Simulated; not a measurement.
What LDA and CCSD(T) cost for C3H5NO

C3H5NO (SMILES COC1=NC1) has 10 atoms, and is taken here as neutral and with spin multiplicity 1. A run at the CCSD(T)/def2-TZVPP level (225 basis functions) took 2.9 min, on 2 threads of an Arm Neoverse V1. Every run below took under five minutes.

Neighbour distances: C–O 1.31 to 1.43 Å, C–N 1.25 to 1.56 Å, C–C 1.42 Å, C–H 1.09 Å. Single points, run with an electronic-structure code. Hardware for each run: 2 threads of an Arm Neoverse V1.

Method      Basis                       Energy (hartree)  Correlation energy (hartree)  HOMO–LUMO gap (eV)  Dipole (D)  Wall time  Notes
LDA         def2-TZVPP (225 functions)  −245.25075        –                             5.91                –           1.6 s
BLYP-D4     def2-TZVPP (225 functions)  −247.25319        –                             6.01                –           2.6 s
B97M-V      def2-TZVPP (225 functions)  −247.28727        –                             6.72                –           12 s
r²SCAN-D4   def2-TZVPP (225 functions)  −247.17914        –                             6.53                2.03        6.5 s      also forces
HSE06-D4    def2-TZVPP (225 functions)  −247.02265        –                             7.69                –           3.6 s
PBE0-D4     def2-TZVPP (225 functions)  −247.03588        –                             8.49                –           3.3 s
r²SCAN0-D4  def2-TZVPP (225 functions)  −247.14419        –                             8.82                –           6.0 s
B2PLYP      def2-TZVPP (225 functions)  −247.11885        –                             –                   –           7.5 s      5 frozen orbitals
MP2         def2-QZVPP (435 functions)  −246.83261        −0.98592                      –                   –           30 s       5 frozen orbitals
RPA@PBE     def2-TZVPP (225 functions)  −247.24121        −1.45913                      –                   –           7.0 s      5 frozen orbitals
CCSD(T)     def2-TZVPP (225 functions)  −246.82293        −0.98745                      –                   –           2.9 min    5 frozen orbitals

With matching settings and hardware, B2PLYP/def2-TZVPP took about 4.7 times as long as LDA/def2-TZVPP, RPA@PBE/def2-TZVPP about 4.4 times and CCSD(T)/def2-TZVPP about 110 times. No ratio to LDA/def2-TZVPP is drawn for r²SCAN-D4/def2-TZVPP or MP2/def2-QZVPP, since the runs differ in settings.

The CCSD(T)/def2-TZVPP run was launched with:
    dft run in.yaml --threads 2 --pin off --events-out ev --progress --plain --max-ram 4352MiB

Each time is the wall time of a single run on a shared host, where other jobs can slow it. The program was a development build of December 2026, and later builds may differ in speed. Unless noted, its times include a search for a lower state from other starts. Results belong to these settings; their convergence is not shown here.
